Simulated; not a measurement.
# C10H12CoF6O6: results and run times by method

C10H12CoF6O6 has 35 atoms, and is taken here as neutral and with spin multiplicity 2. A run at the RPA@PBE/def2-SVP level (399 basis functions) needed 14 s, on one NVIDIA H100 GPU and 2 threads of an AMD EPYC 7R13 (Zen 3), building on an earlier run. Every run below took under a minute.

Neighbour distances include: Co–O 1.86 to 2.26 Å, C–F 1.35 to 1.36 Å, C–O 1.27 to 1.29 Å, C–C 1.40 to 1.54 Å. Single points, run with an electronic-structure code. Settings: unrestricted; no search from other starts. Hardware for each run: one NVIDIA H100 GPU and 2 threads of an AMD EPYC 7R13 (Zen 3).

| Method | Basis | Energy (hartree) | Correlation energy (hartree) | Wall time | Notes |
| --- | --- | --- | --- | --- | --- |
| BLYP-D4 | def2-TZVP (799 functions) | −2822.13235 | – | 9.5 s | density fitting; started from an earlier run |
| PBE-D4 | def2-TZVP (799 functions) | −2820.53271 | – | 12 s | density fitting; started from an earlier run |
| r²SCAN-D4 | def2-TZVP (799 functions) | −2821.57099 | – | 13 s | density fitting; started from an earlier run |
| HF | STO-3G (140 functions) | −2778.77050 | – | 3.5 s |  |
| HSE06-D4 | def2-TZVP (799 functions) | −2820.44019 | – | 16 s | density fitting; started from an earlier run |
| PBE0-D4 | def2-TZVP (799 functions) | −2820.51238 | – | 31 s | density fitting; started from an earlier run |
| r²SCANh-D4 | def2-TZVP (799 functions) | −2821.45713 | – | 30 s | density fitting; started from an earlier run |
| MP2 | def2-SVP (399 functions) | −2815.54881 | −3.87652 | 13 s | 27 frozen orbitals; started from an earlier run |
| RPA@PBE | def2-SVP (399 functions) | −2817.25908 | −5.99809 | 14 s | 27 frozen orbitals; started from an earlier run |

No ratio to PBE-D4/def2-TZVP is drawn for the higher levels, because of different settings or a start from an earlier run. ⟨S²⟩ of the unrestricted determinant reaches 2.86, against 0.75 for a pure spin state.

The RPA@PBE/def2-SVP run was launched with `dft run in.yaml --threads 2 --pin off --events-out ev --progress --plain --max-ram 22528MiB --backend cuda --devices 0, --max-vram 18GiB`.

Each time is the wall time of a single run on a host shared with other jobs, which makes it rough. Other jobs may have used the GPU too. The program was a development build of December 2026, and later builds may differ in speed. The results hold for the settings shown, and need not be converged.
